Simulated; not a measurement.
# CH6FSi at 2 levels of theory: results, times and hardware

CH6FSi has 9 atoms, and is taken here as neutral and with spin multiplicity 2. A geometry optimisation at the PBE0-D4/6-31G* level (61 basis functions) finished in 96 s, on 1 thread of an Intel Xeon Platinum 8488C (Sapphire Rapids). Every run below took under five minutes.

Neighbour distances at the start: Si–F 1.60 Å, Si–H 1.49 Å, C–H 1.08 Å. No bond of normal length joins SiH3F and CH3, which come within 2.54 Å. Geometry optimisation, computed with an electronic-structure code. Settings: 6-31G* (61 functions); unrestricted. PBE0-D4 took 96 s on 1 thread of an Intel Xeon Platinum 8488C (Sapphire Rapids). Result: energy −430.72032 hartree, dipole 1.21 D.

Neighbour distances at the start: Si–F 1.63 Å, Si–H 1.48 to 1.50 Å, C–H 1.09 Å. No bond of normal length joins SiH3F and CH3, which come within 2.31 Å. Geometry optimisation, computed with an electronic-structure code. Settings: 6-31G* (61 functions); unrestricted. PBE-D4 took 16 s on 1 thread of an Arm Neoverse V2. Result: energy −430.67056 hartree, dipole 1.27 D.

The PBE0-D4 run was launched with `dft run input.yaml --threads 1 --pin off --max-ram 2048MiB --backend cpu --events-out ev --progress --plain --runs-dir out`.

Each time is the wall time of a single run on a shared host, where other jobs can slow it. The times of the program are those of a development build of December 2026. Unless noted, its times include a search for a lower state from other starts. Results belong to these settings; their convergence is not shown here.
